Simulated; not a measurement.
# BSiAsH4: results and run times by method

BSiAsH4 (SMILES B=[As][SiH3]) has 7 atoms, and is taken here as neutral and with spin multiplicity 3, which need not be its ground state. A run at the PBE0/def2-TZVPD level (170 basis functions) needed 85 s, on 1 thread of an AMD EPYC (Zen 3). Every run below took under five minutes.

Neighbour distances: Si–As 2.39 Å, B–As 1.82 Å, Si–H 1.49 to 1.50 Å, B–H 1.19 Å. Single point, run with an electronic-structure code. Settings: def2-TZVPD (170 functions); unrestricted. PBE0 took 85 s on 1 thread of an AMD EPYC (Zen 3). Result: energy −2552.05790 hartree.

Another geometry was used too. Neighbour distances: Si–As 2.35 Å, B–As 1.79 Å, Si–H 1.47 Å, B–H 1.16 Å. Single point, computed with an electronic-structure code. Settings: def2-SVP (84 functions); unrestricted; no search from other starts. r²SCAN-D4 took 14 s on 1 thread of an AMD EPYC (Zen 3). Result: energy −2552.03663 hartree.

The PBE0/def2-TZVPD run was launched with `dft run input.yaml --threads 1 --pin off --max-ram 2610MiB --events-out events.jsonl --progress --plain --runs-dir runs`.

Times are wall-clock times, each measured once on a shared host, where other jobs can slow it. The program was a development build of December 2026, and later builds may differ in speed. Unless noted, its times include a search for a lower state from other starts. The results hold for the settings shown, and need not be converged.
